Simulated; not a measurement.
Timings for C2H2BZn: HF and r²SCAN

C2H2BZn (SMILES B=C=[C-][ZnH]) has 6 atoms, and is taken here with a charge of −1 and with spin multiplicity 3, which need not be its ground state. A run at the r²SCAN-D4/def2-SVPD level (110 basis functions) needed 2.7 s, on 2 threads of an Intel Xeon at 2.7 GHz. Every run below took under a minute.

Neighbour distances include: Zn–C 1.95 Å, C–C 1.29 Å, B–C 1.38 Å, Zn–H 1.86 Å. Single points, run with an electronic-structure code. Settings: unrestricted. Each run used 2 threads of an Intel Xeon at 2.7 GHz.

Method     Basis                      Energy (hartree)  Wall time  Notes
r²SCAN-D4  def2-SVPD (110 functions)  −1881.12970       2.7 s      no search from other starts
HF         STO-3G (35 functions)      −1857.50945       13 s

No cost ratio is given, since the runs differ in settings. ⟨S²⟩ of the unrestricted determinant reaches 3.28, against 2.00 for a pure spin state.

The r²SCAN-D4/def2-SVPD run was launched with:
    dft run input.yaml --threads 2 --pin off --max-ram 4350MiB --events-out events.jsonl --progress --plain --runs-dir runs

Each time is the wall time of a single run on a host shared with other jobs, which makes it rough. The times of the program are those of a development build of December 2026. Unless noted, its times include a search for a lower state from other starts. Results belong to these settings; their convergence is not shown here.
